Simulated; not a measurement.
Be2I5: results and run times by method

Be2I5 has 7 atoms, and is taken here with a charge of −1 and with spin multiplicity 1. A run at the RPA@PBE/def2-TZVPD level (339 basis functions) needed 27 s, on 4 threads of an Arm Neoverse V2, building on an earlier run.

Neighbour distances: Be–I 2.27 to 2.43 Å. Single points, run with an electronic-structure code. Settings: def2-TZVPD (339 functions); no search from other starts; core potential; started from an earlier run. Each run used 4 threads of an Arm Neoverse V2.

Method     Energy (hartree)  Correlation energy (hartree)  HOMO–LUMO gap (eV)  Wall time  Notes
PBE-D4     −1518.35197       –                             4.11                7.5 s      also forces
r²SCAN-D4  −1519.03748       –                             4.71                11 s
B3LYP-D4   −1518.97618       –                             5.55                15 s
PBE0-D4    −1518.50057       –                             5.90                16 s
PBE-QIDH   −1517.74484       –                             –                   27 s       20 frozen orbitals
MP2        −1515.65688       −2.64590                      –                   19 s       20 frozen orbitals
RPA@PBE    −1516.28398       −3.33404                      –                   27 s       20 frozen orbitals

No ratio to PBE-D4 is drawn for the higher levels, since the runs differ in settings.

The RPA@PBE run was launched with:
    dft run in.yaml --threads 4 --pin off --events-out ev --progress --plain --max-ram 4787MiB

Times are wall-clock times, each measured once on a host shared with other jobs, which makes it rough. The times of the program are those of a development build of December 2026. Results belong to these settings; their convergence is not shown here.
